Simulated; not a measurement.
C8H10: results and run times by method

C8H10 (SMILES CC1=CC2C(C)=CC12) has 18 atoms, and is taken here as neutral and with spin multiplicity 1. A run at the r²SCAN-D4/def2-SVP level (162 basis functions) took 1.7 s, on 4 threads of an Intel Xeon Platinum 8259CL (Cascade Lake). Every run below took under ten seconds.

Neighbour distances: C–C 1.33 to 1.56 Å, C–H 1.07 to 1.09 Å. Single points, computed with an electronic-structure code. Hardware for each run: 4 threads of an Intel Xeon Platinum 8259CL (Cascade Lake).

Method     Basis                     Energy (hartree)  Wall time  Notes
r²SCAN-D4  def2-SVP (162 functions)  −310.34230        1.7 s      no search from other starts
HF         STO-3G (50 functions)     −304.94531        0.28 s

No ratio is drawn from the two times, since the runs differ in settings.

The r²SCAN-D4/def2-SVP run was launched with:
    dft run input.yaml --threads 4 --pin off --max-ram 8700MiB --events-out events.jsonl --progress --plain --runs-dir runs

Times are wall-clock times, each measured once on a shared host, where other jobs can slow it. The program was a development build of December 2026, and later builds may differ in speed. Unless noted, its times include a search for a lower state from other starts. The results hold for the settings shown, and need not be converged.
